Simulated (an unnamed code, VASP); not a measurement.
# The cost of calculations on PbAsP3

The system is a crystal of composition PbAsP3. A relaxation of cell and atoms at the r²SCAN+rVV10 level (5 atoms, 10×10×10 k mesh) needed 10 min in the unnamed code, on 2 threads of an Arm Neoverse V2.

Starting cell: 5 atoms, space group Imm2, edges of 8.505 Å, angles of 156.1°, 155° and 34.8°, 21.01 Å³ per atom. Relaxation of cell and atoms, run with the unnamed code. Settings: plane waves to 500 eV with PAW; a 10×10×10 k mesh; no spin polarisation. r²SCAN+rVV10 took 10 min on 2 threads of an Arm Neoverse V2. Result: relaxed volume 21.51 Å³/atom, no gap.

The cell is the same as at the start above. Single point with forces and stress, run with VASP 6.6.1. Settings: plane waves to 520 eV with PAW (As, P, Pb_d); a 6×6×6 k mesh; no spin polarisation; PBEsol. Result: no gap, pressure 0.1 GPa, largest force 0.009 eV/Å.

The r²SCAN+rVV10 run was launched with `dft run input.yaml --threads 2 --pin off --max-ram 2211MiB --backend cpu --events-out ev --progress --plain --runs-dir out`.

Times are wall-clock times, each measured once on a shared host, where other jobs can slow it. The unnamed code was a development build of December 2026, and later builds may differ in speed. The results hold for the settings shown, and need not be converged.
